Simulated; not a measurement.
# Timings for C2H4BK: HF and r²SCAN

C2H4BK has 8 atoms, and is taken here as neutral and with spin multiplicity 1. A run at the r²SCAN-D4/def2-SVP level (86 basis functions) finished in 0.84 s, on 2 threads of an Intel Xeon 6975P-C (Granite Rapids). Every run below took under ten seconds.

Neighbour distances include: K–C 2.63 to 3.39 Å, K–B 3.50 Å, C–C 1.35 Å, B–C 1.51 Å. Single points, run with an electronic-structure code. Each one ran with 2 threads of an Intel Xeon 6975P-C (Granite Rapids).
- r²SCAN-D4 (def2-SVP, 86 functions; no search from other starts): 0.84 s; energy −703.05310 hartree
- HF (STO-3G, 32 functions): 0.10 s; energy −694.49283 hartree

No ratio is drawn from the two times, since the runs differ in settings.

The r²SCAN-D4/def2-SVP run was launched with `dft run input.yaml --threads 2 --pin off --max-ram 4350MiB --events-out events.jsonl --progress --plain --runs-dir runs`.

Each time is the wall time of a single run on a host shared with other jobs, which makes it rough. The times of the program are those of a development build of December 2026. Unless noted, its times include a search for a lower state from other starts. The results hold for the settings shown, and need not be converged.
